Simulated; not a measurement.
# How long does r²SCAN take for CH7InMgSi?

CH7InMgSi has 11 atoms, and is taken here as neutral and with spin multiplicity 1. A run at the r²SCAN-D4/def2-SVP level (111 basis functions) took 2.8 s, on 2 threads of an Arm Neoverse V1. Every run below took under ten seconds.

Neighbour distances: Mg–Si 2.43 Å, Si–C 1.91 Å, Si–H 1.51 Å, C–H 1.09 Å. No bond of normal length joins CH5MgSi, In, H and H, which come within 2.36 Å. Single points, computed with an electronic-structure code. Each one ran with 2 threads of an Arm Neoverse V1.

| Method | Basis | Energy (hartree) | Wall time | Notes |
| --- | --- | --- | --- | --- |
| r²SCAN-D4 | def2-SVP (111 functions) | −721.74010 | 2.8 s | no search from other starts; core potential |
| HF | STO-3G (57 functions) | −6206.81484 | 0.52 s |  |

No cost ratio is given, since the runs differ in settings.

The r²SCAN-D4/def2-SVP run was launched with `dft run input.yaml --threads 2 --pin off --max-ram 4350MiB --events-out events.jsonl --progress --plain --runs-dir runs`.

Times are wall-clock times, each measured once on a host shared with other jobs, which makes it rough. The program was a development build of December 2026, and later builds may differ in speed. Unless noted, its times include a search for a lower state from other starts. The results hold for the settings shown, and need not be converged.
